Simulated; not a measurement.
# How long does CCSD(T) take for C2H6NNa?

C2H6NNa has 10 atoms, and is taken here with a charge of +1 and with spin multiplicity 2. A run at the CCSD(T)/def2-SVP level (87 basis functions) finished in 26 s, on 2 threads of an Intel Xeon at 2.5 GHz (Skylake/Cascade Lake). Every run below took under a minute.

Neighbour distances include: Na–N 2.35 Å, Na–C 2.89 to 2.97 Å, C–N 1.48 Å, C–C 1.49 Å. Single points, run with an electronic-structure code. Settings: unrestricted. Each one ran with 2 threads of an Intel Xeon at 2.5 GHz (Skylake/Cascade Lake).
- PBE0 (def2-TZVPD, 200 functions; also forces): 16 s; energy −296.42304 hartree
- MP2 (def2-TZVPP, 209 functions; 4 frozen orbitals): 9.9 s; energy −296.09272 hartree, correlation energy −0.70025 hartree
- CCSD(T) (def2-SVP, 87 functions; 4 frozen orbitals): 26 s; energy −295.67891 hartree, correlation energy −0.49177 hartree

No ratio to PBE0/def2-TZVPD is drawn for MP2/def2-TZVPP or CCSD(T)/def2-SVP, since the runs differ in settings.

Another geometry was used too. Neighbour distances include: Na–N 2.40 Å, Na–C 2.71 to 2.86 Å, C–N 1.46 Å, C–C 1.47 Å. Single point, run with an electronic-structure code. Settings: def2-SVP (87 functions); unrestricted; no search from other starts. r²SCAN-D4 took 5.1 s on 2 threads of an Intel Xeon at 2.5 GHz (Skylake/Cascade Lake). Result: energy −296.36980 hartree.

The CCSD(T)/def2-SVP run was launched with `dft run input.yaml --threads 2 --pin off --max-ram 4350MiB --events-out events.jsonl --progress --plain --runs-dir runs`.

Each time is the wall time of a single run on a shared host, where other jobs can slow it. The times of the program are those of a development build of December 2026. Unless noted, its times include a search for a lower state from other starts. Results belong to these settings; their convergence is not shown here.
